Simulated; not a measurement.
# C2H5ClSn at 11 levels of theory: results, times and hardware

C2H5ClSn (SMILES C[CH2][Sn][Cl]) has 9 atoms, and is taken here as neutral and with spin multiplicity 1. A run at the CCSD(T)/def2-TZVPP level (224 basis functions) needed 2.1 min, on 4 threads of an Arm Neoverse V1. Every run below took under five minutes.

Neighbour distances: Sn–Cl 2.38 Å, Sn–C 2.19 Å, C–C 1.52 Å, C–H 1.09 to 1.10 Å. Single points, computed with an electronic-structure code. Settings: core potential. Hardware for each run: 4 threads of an Arm Neoverse V1.

| Method | Basis | Energy (hartree) | Correlation energy (hartree) | HOMO–LUMO gap (eV) | Dipole (D) | Wall time | Notes |
| --- | --- | --- | --- | --- | --- | --- | --- |
| LDA | def2-TZVPP (224 functions) | −751.23014 | – | 1.87 | – | 1.2 s |  |
| BLYP-D4 | def2-TZVPP (224 functions) | −753.73234 | – | 1.90 | – | 2.0 s |  |
| B97M-V | def2-TZVPP (224 functions) | −753.69506 | – | 2.18 | – | 9.0 s |  |
| r²SCAN-D4 | def2-TZVPP (224 functions) | −753.81382 | – | 2.28 | 2.78 | 4.9 s | also forces |
| HSE06-D4 | def2-TZVPP (224 functions) | −753.56043 | – | 2.95 | – | 3.2 s |  |
| LC-ωPBE | def2-TZVPP (224 functions) | −753.66346 | – | 8.16 | – | 2.5 s |  |
| PBE0-D4 | def2-TZVPP (224 functions) | −753.57504 | – | 3.70 | – | 2.9 s |  |
| PBE-QIDH | def2-TZVPP (224 functions) | −753.27513 | – | – | – | 5.5 s | 11 frozen orbitals |
| MP2 | def2-QZVPP (416 functions) | −752.71111 | −1.10599 | – | – | 18 s | 11 frozen orbitals |
| RPA@PBE | def2-TZVPP (224 functions) | −752.87413 | −1.33719 | – | – | 5.5 s | 11 frozen orbitals |
| CCSD(T) | def2-TZVPP (224 functions) | −752.50328 | −0.91664 | – | – | 2.1 min | 11 frozen orbitals |

With matching settings and hardware, PBE-QIDH/def2-TZVPP took about 4.4 times as long as LDA/def2-TZVPP, RPA@PBE/def2-TZVPP about 4.4 times and CCSD(T)/def2-TZVPP about 100 times. No ratio to LDA/def2-TZVPP is drawn for r²SCAN-D4/def2-TZVPP or MP2/def2-QZVPP, since the runs differ in settings.

The CCSD(T)/def2-TZVPP run was launched with `dft run in.yaml --threads 4 --pin off --events-out ev --progress --plain --max-ram 10444MiB`.

Times are wall-clock times, each measured once on a host shared with other jobs, which makes it rough. The program was a development build of December 2026, and later builds may differ in speed. Unless noted, its times include a search for a lower state from other starts. The results hold for the settings shown, and need not be converged.
